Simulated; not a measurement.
What HF and r²SCAN cost for C2H5O3

C2H5O3 (SMILES COC([O])O) has 10 atoms, and is taken here as neutral and with spin multiplicity 2. A run at the r²SCAN-D4/def2-SVP level (95 basis functions) needed 2.4 s, on 2 threads of an Arm Neoverse V2.

Neighbour distances: C–O 1.27 to 1.41 Å, O–H 0.97 Å, C–H 1.09 to 1.16 Å. Single points, computed with an electronic-structure code. Settings: unrestricted. Hardware for each run: 2 threads of an Arm Neoverse V2.

Method     Basis                    Energy (hartree)  Wall time  Notes
r²SCAN-D4  def2-SVP (95 functions)  −304.41303        2.4 s      no search from other starts
HF         STO-3G (30 functions)    −299.17280        0.30 s

No cost ratio is given, since the runs differ in settings.

The r²SCAN-D4/def2-SVP run was launched with:
    dft run input.yaml --threads 2 --pin off --max-ram 4350MiB --events-out events.jsonl --progress --plain --runs-dir runs

Each time is the wall time of a single run on a host shared with other jobs, which makes it rough. The program was a development build of December 2026, and later builds may differ in speed. Unless noted, its times include a search for a lower state from other starts. Results belong to these settings; their convergence is not shown here.
